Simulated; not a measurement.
What r²SCAN and PBE0 cost for C2H8BSi

C2H8BSi (SMILES CB(C)[SiH2+]) has 12 atoms, and is taken here with a charge of +1 and with spin multiplicity 1. A run at the PBE0/def2-TZVPD level (226 basis functions) needed 3.9 s, on 2 threads of an Arm Neoverse V2. Every run below took under ten seconds.

Neighbour distances: B–Si 1.99 Å, B–C 1.56 Å, Si–H 1.47 Å, C–H 1.09 Å. Single points, run with an electronic-structure code. Hardware for each run: 2 threads of an Arm Neoverse V2.

Method     Basis                     Energy (hartree)  Wall time  Notes
r²SCAN-D4  def2-SVP (100 functions)  −394.76789        1.6 s      no search from other starts
HF         STO-3G (32 functions)     −389.23828        0.10 s

No ratio is drawn from the two times, since the runs differ in settings.

Another geometry was used too. Neighbour distances: B–Si 1.97 Å, B–C 1.58 Å, Si–H 1.49 Å, C–H 1.10 to 1.11 Å. Single point, computed with an electronic-structure code. Settings: def2-TZVPD (226 functions). PBE0 took 3.9 s on 2 threads of an Arm Neoverse V2. Result: energy −394.81877 hartree.

The PBE0/def2-TZVPD run was launched with:
    dft run input.yaml --threads 2 --pin off --max-ram 4350MiB --events-out events.jsonl --progress --plain --runs-dir runs

Times are wall-clock times, each measured once on a shared host, where other jobs can slow it. The program was a development build of December 2026, and later builds may differ in speed. Unless noted, its times include a search for a lower state from other starts. The results hold for the settings shown, and need not be converged.
